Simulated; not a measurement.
# How long does r²SCAN take for Lu3In?

The system is a periodic cell of composition Lu3In. A run at the r²SCAN level (24 atoms, 3×3×3 k mesh) needed 50 s, on 8 threads of an Arm Neoverse V2. Every run below took under a minute.

Cell: 24 atoms, space group P6_3/mmc, edges of 8.625 Å, angles of 84.5°, 26.39 Å³ per atom. Single point with forces, stress and fields on a grid, computed with an electronic-structure code. Settings: plane waves to 500 eV with PAW; a 3×3×3 k mesh; no spin polarisation. r²SCAN took 50 s on 8 threads of an Arm Neoverse V2. Result: no gap, pressure 0.1 GPa.

Another cell: 24 atoms, space group P6_3/mmc, edges of 8.675 Å, angles of 84.4°, 26.84 Å³ per atom. Single point with forces and stress, run with an electronic-structure code. Settings: plane waves to 420 eV with PAW; a 3×3×3 k mesh; no spin polarisation. PBE took 7.5 s on 8 threads of an AMD EPYC 9R45 (Zen 5). Result: no gap, pressure 0.0 GPa, largest force 0.023 eV/Å.

The r²SCAN run was launched with `dft run input.yaml --threads 8 --pin off --max-ram 14336MiB --backend cpu --events-out ev --progress --plain --runs-dir out`.

Times are wall-clock times, each measured once on a shared host, where other jobs can slow it. The program was a development build of December 2026, and later builds may differ in speed. Results belong to these settings; their convergence is not shown here.
